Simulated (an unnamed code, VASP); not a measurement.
# Sr32HO31: results and run times by method

The system is a supercell of composition Sr32HO31 with a charge of +1 per cell. A run at the HSE06 level (64 atoms, 1×1×1 shifted k mesh) finished in 22 s in the unnamed code, on one NVIDIA GB300 GPU and 8 threads of an Arm Neoverse V2.

Cell: 64 atoms, edges of 10.245 Å, angles of 90°, 16.80 Å³ per atom. Single point with forces, populations and analysis of states, computed with the unnamed code. Settings: plane waves to 420 eV with PAW; a 1×1×1 shifted k mesh; no spin polarisation; symmetry off. HSE06 took 22 s on one NVIDIA GB300 GPU and 8 threads of an Arm Neoverse V2. Result: gap 5.42 eV, largest force 0.020 eV/Å.

The cell is the same as above. Single point with forces and stress, computed with VASP 6.6.1. Settings: plane waves to 520 eV with PAW (H, O, Sr_sv); a 1×1×1 shifted k mesh; no spin polarisation; symmetry off. PBEsol result: largest force 0.033 eV/Å.

A busy host probably lengthened the run of PBEsol.

The HSE06 run was launched with `dft run in.yaml --threads 8 --pin off --max-ram 118750MiB --runs-dir r --events-out ev --progress --plain --backend cuda --devices 0,`.

Times are wall-clock times, each measured once on a shared host, where other jobs can slow it. Other jobs may have used the GPU too. The times of the unnamed code are those of a development build of December 2026. Gaps lie between the cell's highest filled and lowest empty level on the k mesh. The results hold for the settings shown, and need not be converged.
